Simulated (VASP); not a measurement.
# What PBE and r²SCAN cost for H4SO5

The system is a periodic cell of composition H4SO5. A run at the r²SCAN level (40 atoms, 3×3×3 k mesh) finished in 5.7 min in VASP, on one NVIDIA H100 GPU and 4 MPI ranks on an AMD EPYC 7R13 (Zen 3). Every run below took under ten minutes.

Cell: 40 atoms, space group P1, edges of 7.032, 7.044 and 8.204 Å, angles of 86.6°, 81.3° and 85.2°, 10.00 Å³ per atom. Single points with forces, stress and field gradients, computed with VASP 6.6.1. Settings: a 3×3×3 k mesh; no spin polarisation.
- PBE (plane waves to 520 eV with PAW (H, O, S)): 8.8 min with 1 MPI rank on an Intel Xeon 6975P-C (Granite Rapids); gap 5.27 eV, pressure 0.4 GPa, largest force 0.356 eV/Å
- r²SCAN (plane waves to 580 eV with PAW (H, O, S)): 5.7 min on one NVIDIA H100 GPU and 4 MPI ranks on an AMD EPYC 7R13 (Zen 3); gap 5.88 eV, pressure −4.2 GPa, largest force 0.963 eV/Å

No ratio is drawn from the two times, since the runs differ in hardware and settings. The time of r²SCAN includes a first step with PBE, which took 2.5 min. A busy host probably lengthened the run of r²SCAN.

Each step of the r²SCAN run was launched with `mpirun -np 4 vasp_std > vasp.out`.

Each time is the wall time of a single run on a host shared with other jobs, which makes it rough. Other jobs may have used the GPU too. Gaps are read on the k mesh, which can miss the band edges. The results hold for the settings shown, and need not be converged.
